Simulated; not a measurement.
# CH3Al2Cl at 11 levels of theory: results, times and hardware

CH3Al2Cl (SMILES [Cl][Al]1[CH2][AlH]1) has 7 atoms, and is taken here as neutral and with spin multiplicity 1. A run at the CCSD(T)/def2-TZVPP level (199 basis functions) took 34 s, on 2 threads of an Arm Neoverse V2. Every run below took under a minute.

Neighbour distances include: Al–Cl 2.10 Å, Al–Al 2.43 Å, Al–C 1.95 to 1.96 Å, Al–H 1.59 Å. Single points, computed with an electronic-structure code. Hardware for each run: 2 threads of an Arm Neoverse V2.

| Method | Basis | Energy (hartree) | Correlation energy (hartree) | HOMO–LUMO gap (eV) | Dipole (D) | Wall time | Notes |
| --- | --- | --- | --- | --- | --- | --- | --- |
| LDA | def2-TZVPP (199 functions) | −981.06320 | – | 2.11 | – | 1.2 s |  |
| revPBE-D4 | def2-TZVPP (199 functions) | −984.84086 | – | 2.25 | – | 2.0 s |  |
| B97M-V | def2-TZVPP (199 functions) | −984.79849 | – | 2.48 | – | 9.0 s |  |
| r²SCAN-D4 | def2-TZVPP (199 functions) | −984.91989 | – | 2.54 | 1.69 | 5.0 s | also forces |
| BHLYP-D4 | def2-TZVPP (199 functions) | −985.00894 | – | 5.47 | – | 3.0 s |  |
| HSE06-D4 | def2-TZVPP (199 functions) | −984.58079 | – | 3.09 | – | 3.2 s |  |
| PBE0-D4 | def2-TZVPP (199 functions) | −984.60304 | – | 3.84 | – | 2.8 s |  |
| B2PLYP | def2-TZVPP (199 functions) | −984.62453 | – | – | – | 4.9 s | 16 frozen orbitals |
| MP2 | def2-QZVPP (357 functions) | −983.57562 | −0.54649 | – | – | 14 s | 16 frozen orbitals |
| RPA@PBE | def2-TZVPP (199 functions) | −983.83252 | −0.88009 | – | – | 4.3 s | 16 frozen orbitals |
| CCSD(T) | def2-TZVPP (199 functions) | −983.57431 | −0.57304 | – | – | 34 s | 16 frozen orbitals |

On like hardware and at like settings, B2PLYP/def2-TZVPP took about 4.1 times as long as LDA/def2-TZVPP, RPA@PBE/def2-TZVPP about 3.6 times and CCSD(T)/def2-TZVPP about 28 times. No ratio to LDA/def2-TZVPP is drawn for r²SCAN-D4/def2-TZVPP or MP2/def2-QZVPP, since the runs differ in settings.

The CCSD(T)/def2-TZVPP run was launched with `dft run in.yaml --threads 2 --pin off --events-out ev --progress --plain --max-ram 4352MiB`.

Times are wall-clock times, each measured once on a host shared with other jobs, which makes it rough. The program was a development build of December 2026, and later builds may differ in speed. Unless noted, its times include a search for a lower state from other starts. The results hold for the settings shown, and need not be converged.
